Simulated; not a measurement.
# How long does PBE0 take for Al2Si4P2H16?

Al2Si4P2H16 has 24 atoms, and is taken here as neutral and with spin multiplicity 3, which need not be its ground state. A run at the PBE0-D4/def2-TZVP level (392 basis functions) finished in 22 s, on 4 threads of an AMD EPYC 9R45 (Zen 5).

Neighbour distances: Si–P 2.24 Å, Al–P 2.44 to 2.45 Å, Si–H 1.49 Å, Al–H 1.59 Å. Single points, run with an electronic-structure code. Settings: def2-TZVP (392 functions); unrestricted; no search from other starts. Each run used 4 threads of an AMD EPYC 9R45 (Zen 5).

| Method | Energy (hartree) | Wall time | Notes |
| --- | --- | --- | --- |
| PBE-D4 | −2333.95157 | 6.5 s | started from an earlier run |
| r²SCAN-D4 | −2334.93071 | 13 s | started from an earlier run |
| PBE0-D4 | −2334.17280 | 22 s |  |

No ratio to PBE-D4 is drawn for r²SCAN-D4 or PBE0-D4, because of different settings or a start from an earlier run.

The PBE0-D4 run was launched with `dft run in.yaml --threads 4 --pin off --events-out ev --progress --plain --max-ram 6963MiB`.

Each time is the wall time of a single run on a shared host, where other jobs can slow it. The times of the program are those of a development build of December 2026. The results hold for the settings shown, and need not be converged.
